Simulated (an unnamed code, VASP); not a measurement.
# GeBi2O4: PBEsol and r²SCAN

The system is a crystal of composition GeBi2O4. A relaxation of cell and atoms at the r²SCAN+rVV10 level (7 atoms, 8×8×8 k mesh) needed 81 s in the unnamed code, on 4 threads of an Arm Neoverse V2.

Starting cell: 7 atoms, space group R-3m, edges of 9.965 Å, angles of 22.5°, 18.22 Å³ per atom. Relaxation of cell and atoms, computed with the unnamed code. Settings: plane waves to 500 eV with PAW; an 8×8×8 k mesh; no spin polarisation. r²SCAN+rVV10 took 81 s on 4 threads of an Arm Neoverse V2. Result: relaxed volume 18.11 Å³/atom, gap 1.81 eV.

The cell is the same as at the start above. Single point with forces, stress and fields on a grid, computed with VASP 6.6.1. Settings: plane waves to 600 eV with PAW (Bi_d, Ge_d, O); an 8×8×8 k mesh; no spin polarisation; PBEsol. Result: gap 1.83 eV, pressure 0.1 GPa, largest force 0.066 eV/Å.

The r²SCAN+rVV10 run was launched with `dft run input.yaml --threads 4 --pin off --max-ram 4608MiB --backend cpu --events-out ev --progress --plain --runs-dir out`.

Each time is the wall time of a single run on a host shared with other jobs, which makes it rough. The times of the unnamed code are those of a development build of December 2026. Gaps are read on the k mesh, which can miss the band edges. Results belong to these settings; their convergence is not shown here.
